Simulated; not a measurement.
# Timings for CAlFSi: HF and r²SCAN

CAlFSi (SMILES [C]#[Si][Al+][F]) has 4 atoms, and is taken here with a charge of +1 and with spin multiplicity 2. A run at the r²SCAN-D4/def2-SVP level (64 basis functions) took 20 s, on 1 thread of an Intel Xeon at 2.5 GHz (Skylake/Cascade Lake).

Neighbour distances: Al–Si 2.45 Å, Al–F 1.63 Å, Si–C 1.72 Å. Single points, run with an electronic-structure code. Settings: unrestricted. Hardware for each run: 1 thread of an Intel Xeon at 2.5 GHz (Skylake/Cascade Lake).

| Method | Basis | Energy (hartree) | Wall time | Notes |
| --- | --- | --- | --- | --- |
| r²SCAN-D4 | def2-SVP (64 functions) | −668.99728 | 20 s | no search from other starts |
| HF | STO-3G (28 functions) | −659.71322 | 9.3 s |  |

No ratio is drawn from the two times, since the runs differ in settings. ⟨S²⟩ of the unrestricted determinant reaches 2.28, against 0.75 for a pure spin state.

The r²SCAN-D4/def2-SVP run was launched with `dft run input.yaml --threads 1 --pin off --max-ram 2610MiB --events-out events.jsonl --progress --plain --runs-dir runs`.

Times are wall-clock times, each measured once on a shared host, where other jobs can slow it. The times of the program are those of a development build of December 2026. Unless noted, its times include a search for a lower state from other starts. Results belong to these settings; their convergence is not shown here.
